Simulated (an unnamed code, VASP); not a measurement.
What r²SCAN cost for BaGe2Te3

The system is a crystal of composition BaGe2Te3. A relaxation of cell and atoms at the r²SCAN+rVV10 level (6 atoms, 6×6×6 k mesh) took 3.0 min in the unnamed code, on 2 threads of an Arm Neoverse V2.

Starting cell: 6 atoms, space group Immm, edges of 7.799 Å, angles of 147.5°, 131.7° and 59.4°, 31.46 Å³ per atom. Relaxation of cell and atoms, computed with the unnamed code. Settings: plane waves to 500 eV with PAW; a 6×6×6 k mesh; no spin polarisation. r²SCAN+rVV10 took 3.0 min on 2 threads of an Arm Neoverse V2. Result: relaxed volume 32.37 Å³/atom, gap 0.93 eV.

The cell is the same as at the start above. Single point with forces, stress and fields on a grid, computed with VASP 6.6.1. Settings: plane waves to 500 eV with PAW (Ba_sv, Ge_d, Te); a 6×6×6 k mesh; no spin polarisation; PBEsol. Result: gap 0.77 eV, pressure 0.3 GPa, largest force 0.052 eV/Å.

The r²SCAN+rVV10 run was launched with:
    dft run input.yaml --threads 2 --pin off --max-ram 2211MiB --backend cpu --events-out ev --progress --plain --runs-dir out

Times are wall-clock times, each measured once on a host shared with other jobs, which makes it rough. The unnamed code was a development build of December 2026, and later builds may differ in speed. Gaps are read on the k mesh, which can miss the band edges. The results hold for the settings shown, and need not be converged.
